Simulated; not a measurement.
# The cost of calculations on C6H14Cl3NSi

C6H14Cl3NSi has 25 atoms, and is taken here with a charge of +1 and with spin multiplicity 2. A run at the PBE0-D4/def2-TZVP level (449 basis functions) finished in 8.0 s, on one NVIDIA H100 GPU and 2 threads of an AMD EPYC 7R13 (Zen 3). Every run below took under ten seconds.

Neighbour distances include: Si–Cl 2.06 to 2.07 Å, Si–N 1.70 Å, C–N 1.48 Å, C–C 1.53 Å. Single points, run with an electronic-structure code. Settings: def2-TZVP (449 functions); unrestricted; no search from other starts; density fitting. Each one ran with one NVIDIA H100 GPU and 2 threads of an AMD EPYC 7R13 (Zen 3).

| Method | Energy (hartree) | Wall time | Notes |
| --- | --- | --- | --- |
| PBE-D4 | −1960.87297 | 6.0 s | started from an earlier run |
| PBE0-D4 | −1961.05036 | 8.0 s |  |
| r²SCANh-D4 | −1961.65940 | 4.9 s | started from an earlier run |

No ratio to PBE-D4 is drawn for PBE0-D4 or r²SCANh-D4, because of different settings or a start from an earlier run.

The PBE0-D4 run was launched with `dft run in.yaml --threads 2 --pin off --events-out ev --progress --plain --max-ram 32768MiB --backend cuda --devices 0, --max-vram 18GiB`.

Times are wall-clock times, each measured once on a shared host, where other jobs can slow it. Other jobs may have used the GPU too. The program was a development build of December 2026, and later builds may differ in speed. The results hold for the settings shown, and need not be converged.
